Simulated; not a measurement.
SnP2H6F4 at 10 levels of theory: results, times and hardware

SnP2H6F4 has 13 atoms, and is taken here as neutral and with spin multiplicity 1. A run at the CCSD(T)/def2-SVP level (148 basis functions) finished in 66 s, on 4 threads of an Arm Neoverse V1, building on an earlier run. Every run below took under five minutes.

Neighbour distances: Sn–P 2.68 Å, Sn–F 1.95 Å, P–H 1.41 Å. Single points, computed with an electronic-structure code. Settings: no search from other starts. Each one ran with 4 threads of an Arm Neoverse V1.

Method     Basis                      Energy (hartree)  Correlation energy (hartree)  HOMO–LUMO gap (eV)  Dipole (D)  Wall time  Notes
PBE-D4     def2-TZVP (284 functions)  −1299.60761       –                             5.19                –           4.7 s      core potential; started from an earlier run
B97M-V     def2-TZVP (284 functions)  −1299.98472       –                             6.07                –           20 s       core potential; started from an earlier run
r²SCAN-D4  def2-TZVP (284 functions)  −1300.17604       –                             5.95                0.04        12 s       core potential; started from an earlier run; also forces
HF         STO-3G (71 functions)      −7032.71393       –                             16.21               –           0.66 s
BHLYP-D4   def2-TZVP (284 functions)  −1300.09240       –                             10.20               –           9.0 s      core potential; started from an earlier run
PBE0-D4    def2-TZVP (284 functions)  −1299.66990       –                             7.97                –           11 s       core potential; started from an earlier run
B2PLYP     def2-TZVP (284 functions)  −1299.62531       –                             –                   –           15 s       18 frozen orbitals; core potential; started from an earlier run
MP2        def2-TZVP (284 functions)  −1298.03292       −1.64606                      –                   –           9.5 s      18 frozen orbitals; core potential; started from an earlier run
RPA@PBE    def2-TZVP (284 functions)  −1298.80596       −2.55138                      –                   –           15 s       18 frozen orbitals; core potential; started from an earlier run
CCSD(T)    def2-SVP (148 functions)   −1296.81801       −1.20614                      –                   –           66 s       18 frozen orbitals; core potential; started from an earlier run

No ratio to PBE-D4/def2-TZVP is drawn for the higher levels, because of different settings or a start from an earlier run.

Neighbour distances at the start: Sn–P 2.80 Å, Sn–F 2.01 Å, P–H 1.38 Å. Geometry optimisations, run with an electronic-structure code. Settings: def2-SVP (148 functions); no search from other starts; core potential. Each run used 4 threads of an Arm Neoverse V1.

Method     Energy (hartree)  HOMO–LUMO gap (eV)  Dipole (D)  Wall time
r²SCAN-D4  −1299.39804       5.70                0.06        25 s
PBE0-D4    −1298.89955       8.00                0.04        18 s

No cost ratio is given, because of possibly different numbers of steps.

The CCSD(T)/def2-SVP run was launched with:
    dft run in.yaml --threads 4 --pin off --events-out ev --progress --plain --max-ram 4787MiB

Each time is the wall time of a single run on a host shared with other jobs, which makes it rough. The program was a development build of December 2026, and later builds may differ in speed. Results belong to these settings; their convergence is not shown here.
